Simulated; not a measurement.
# The cost of calculations on Sn7CO16

The system is a supercell of composition Sn7CO16. A run at the HSE06 level (24 atoms, 1×1×1 shifted k mesh) finished in 18 s, on 8 threads of an Arm Neoverse V1, building on an earlier run.

Cell: 24 atoms, edges of 6.827, 6.827 and 6.476 Å, angles of 90°, 12.58 Å³ per atom. Single points with forces, run with an electronic-structure code. Settings: a 1×1×1 shifted k mesh; no spin polarisation. Hardware for each run: 8 threads of an Arm Neoverse V1.

| Method | Basis | Gap (eV) | Largest force (eV/Å) | Wall time | Notes |
| --- | --- | --- | --- | --- | --- |
| LDA | PAW (an earlier set), 420 eV | 2.20 | 0.539 | 1.8 s |  |
| PBE | PAW (an earlier set), 550 eV | 2.32 | 0.013 | 2.5 s |  |
| r²SCAN | PAW (an earlier set), 500 eV | 2.87 | 0.502 | 3.6 s |  |
| HSE06 | PAW (an earlier set), 420 eV | 4.01 | 0.781 | 18 s | started from an earlier run; also populations and analysis of states |

No ratio to PBE is drawn for r²SCAN or HSE06, since the runs differ in settings. The gap is 1.81 eV wider with HSE06 than with LDA.

The HSE06 run was launched with `dft run input.yaml --threads 8 --pin off --max-ram 19783MiB --backend cpu --events-out ev --progress --plain --runs-dir out`.

Times are wall-clock times, each measured once on a host shared with other jobs, which makes it rough. The program was a development build of December 2026, and later builds may differ in speed. Gaps lie between the cell's highest filled and lowest empty level on the k mesh. The 1×1×1 mesh is coarse, and a denser one would cost more. The results hold for the settings shown, and need not be converged.
